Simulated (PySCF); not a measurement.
# Timings for CH8FGe2N: revPBE and PBE0

CH8FGe2N (SMILES F[CH2][GeH2][NH][GeH3]) has 13 atoms, and is taken here as neutral and with spin multiplicity 1. A TDDFT calculation at the PBE0/def2-SVPD level (203 basis functions) finished in 29 s in PySCF, on 1 thread of an Intel Xeon Platinum 8488C (Sapphire Rapids).

Neighbour distances include: Ge–N 1.81 to 1.84 Å, Ge–C 1.99 Å, C–F 1.39 Å, Ge–H 1.49 to 1.51 Å. TDDFT calculations with polarisability, run with PySCF 2.14.0 (with in-house routines). Settings: density fitting. Hardware for each run: 1 thread of an Intel Xeon Platinum 8488C (Sapphire Rapids).
- revPBE (ANO-RCC-VDZP, 136 functions; 6 singlets; Tamm–Dancoff): 59 s; lowest singlet excitation 4.97 eV, HOMO–LUMO gap 4.88 eV
- PBE0 (def2-SVPD, 203 functions; 6 singlets and 2 triplets): 29 s; lowest singlet excitation 5.63 eV, HOMO–LUMO gap 6.98 eV

No ratio is drawn from the two times, since the runs differ in settings.

Each time is the wall time of a single run on a shared host, where other jobs can slow it. Results belong to these settings; their convergence is not shown here.
